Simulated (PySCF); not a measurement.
The cost of calculations on C7H9NO

C7H9NO (SMILES C=C1CC(NC=O)C1=C) has 18 atoms, and is taken here as neutral and with spin multiplicity 1. An NMR calculation at the PBE0/ANO-RCC-VDZP level (171 basis functions) took 39 s in PySCF, on 1 thread of an Intel Xeon 6975P-C (Granite Rapids).

Neighbour distances include: C–O 1.20 Å, C–N 1.35 to 1.44 Å, C–C 1.32 to 1.55 Å, N–H 1.01 Å. NMR calculations, run with PySCF 2.14.0 (with in-house routines). Settings: density fitting. Each run used 1 thread of an Intel Xeon 6975P-C (Granite Rapids).

Method  Basis                         Mean C shielding (ppm)  Mean H shielding (ppm)  HOMO–LUMO gap (eV)  Wall time  Notes
revPBE  MINI (54 functions)           130.9                   25.16                   2.52                10 s       also field gradients and a triplet excitation
PBE0    ANO-RCC-VDZP (171 functions)  82.3                    26.51                   5.54                39 s
X3LYP   pcSseg-1 (198 functions)      69.0                    26.57                   5.28                19 s       continuum solvent, chloroform; also field gradients

No ratio to revPBE/MINI is drawn for PBE0/ANO-RCC-VDZP or X3LYP/pcSseg-1, since the runs differ in settings.

Times are wall-clock times, each measured once on a host shared with other jobs, which makes it rough. Results belong to these settings; their convergence is not shown here.
